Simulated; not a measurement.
# How long does r²SCAN take for C2H3AlN?

C2H3AlN (SMILES [CH]=C=[N][AlH2]) has 7 atoms, and is taken here as neutral and with spin multiplicity 2. A run at the r²SCAN-D4/def2-SVP level (75 basis functions) finished in 3.6 s, on 1 thread of an Arm Neoverse V2. Every run below took under ten seconds.

Neighbour distances include: Al–N 1.77 Å, C–N 1.24 Å, C–C 1.24 Å, Al–H 1.54 Å. Single points, run with an electronic-structure code. Settings: unrestricted. Each one ran with 1 thread of an Arm Neoverse V2.

| Method | Basis | Energy (hartree) | Wall time | Notes |
| --- | --- | --- | --- | --- |
| r²SCAN-D4 | def2-SVP (75 functions) | −374.82190 | 3.6 s | no search from other starts |
| HF | STO-3G (27 functions) | −369.20905 | 0.30 s |  |

No ratio is drawn from the two times, since the runs differ in settings. ⟨S²⟩ of the unrestricted determinant reaches 1.00, against 0.75 for a pure spin state.

The r²SCAN-D4/def2-SVP run was launched with `dft run input.yaml --threads 1 --pin off --max-ram 2610MiB --events-out events.jsonl --progress --plain --runs-dir runs`.

Each time is the wall time of a single run on a host shared with other jobs, which makes it rough. The program was a development build of December 2026, and later builds may differ in speed. Unless noted, its times include a search for a lower state from other starts. Results belong to these settings; their convergence is not shown here.
